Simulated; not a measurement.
# CH4O2S2W: results and run times by method

CH4O2S2W (SMILES C[O][W]([OH])(=[S])=[S]) has 10 atoms, and is taken here as neutral and with spin multiplicity 1. A run at the CCSD(T)/def2-SVP level (130 basis functions) finished in 43 s, on 4 threads of an Arm Neoverse N1.

Neighbour distances include: W–S 2.13 Å, W–O 1.84 to 1.87 Å, C–O 1.41 Å, O–H 0.96 Å. Single points, run with an electronic-structure code. Settings: core potential. Hardware for each run: 4 threads of an Arm Neoverse N1.

| Method | Basis | Energy (hartree) | Correlation energy (hartree) | HOMO–LUMO gap (eV) | Dipole (D) | Wall time | Notes |
| --- | --- | --- | --- | --- | --- | --- | --- |
| LDA | def2-TZVPP (289 functions) | −1050.48591 | – | 2.89 | – | 3.5 s |  |
| BLYP-D4 | def2-TZVPP (289 functions) | −1054.73149 | – | 2.88 | – | 6.0 s |  |
| B97M-V | def2-TZVPP (289 functions) | −1054.50517 | – | 3.34 | – | 27 s |  |
| r²SCAN-D4 | def2-TZVPP (289 functions) | −1054.65118 | – | 3.22 | 3.14 | 16 s | also forces |
| BHLYP-D4 | def2-TZVPP (289 functions) | −1054.50223 | – | 6.49 | – | 11 s |  |
| HSE06-D4 | def2-TZVPP (289 functions) | −1054.23413 | – | 3.93 | – | 11 s |  |
| PBE0-D4 | def2-TZVPP (289 functions) | −1054.25801 | – | 4.69 | – | 10 s |  |
| PBE-QIDH | def2-TZVPP (289 functions) | −1053.95572 | – | – | – | 20 s | 13 frozen orbitals |
| MP2 | def2-TZVPP (289 functions) | −1053.15150 | −1.51876 | – | – | 12 s | 13 frozen orbitals |
| RPA@PBE | def2-TZVPP (289 functions) | −1053.78510 | −2.25015 | – | – | 18 s | 13 frozen orbitals |
| CCSD(T) | def2-SVP (130 functions) | −1052.28986 | −1.19968 | – | – | 43 s | 13 frozen orbitals |

On like hardware and at like settings, PBE-QIDH/def2-TZVPP took about 5.6 times as long as LDA/def2-TZVPP, MP2/def2-TZVPP about 3.3 times and RPA@PBE/def2-TZVPP about 5.2 times. No ratio to LDA/def2-TZVPP is drawn for r²SCAN-D4/def2-TZVPP or CCSD(T)/def2-SVP, since the runs differ in settings.

The CCSD(T)/def2-SVP run was launched with `dft run in.yaml --threads 4 --pin off --events-out ev --progress --plain --max-ram 11315MiB`.

Each time is the wall time of a single run on a shared host, where other jobs can slow it. The times of the program are those of a development build of December 2026. Unless noted, its times include a search for a lower state from other starts. The results hold for the settings shown, and need not be converged.
